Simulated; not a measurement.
# VN2H3Cl2 at 2 levels of theory: results, times and hardware

VN2H3Cl2 has 8 atoms, and is taken here with a charge of +1 and with spin multiplicity 2. A run at the LC-ωPBE/def2-mTZVP level (124 basis functions) took 63 s, on 4 threads of an Arm Neoverse V1.

Neighbour distances: V–Cl 2.05 to 2.39 Å, V–N 1.45 to 1.77 Å, V–H 2.17 Å, N–H 1.12 to 1.23 Å. The geometry need not be a minimum. Single point, run with an electronic-structure code. Settings: def2-mTZVP (124 functions); restricted open-shell. LC-ωPBE took 63 s on 4 threads of an Arm Neoverse V1. Result: energy −1974.82625 hartree.

Another geometry was used too. Neighbour distances: V–Cl 2.08 to 2.28 Å, V–N 1.56 to 1.68 Å, N–H 0.91 to 1.21 Å. The geometry need not be a minimum. Single point with forces, run with an electronic-structure code. Settings: def2-SVPD (152 functions); unrestricted. revPBE-D3(BJ) took 21 s on 4 threads of an Arm Neoverse V1. Result: energy −1974.73307 hartree.

The LC-ωPBE/def2-mTZVP run was launched with `dft run in.yaml --threads 4 --pin off --events-out ev --progress --plain --max-ram 10444MiB`.

Each time is the wall time of a single run on a host shared with other jobs, which makes it rough. The program was a development build of December 2026, and later builds may differ in speed. Unless noted, its times include a search for a lower state from other starts. Results belong to these settings; their convergence is not shown here.
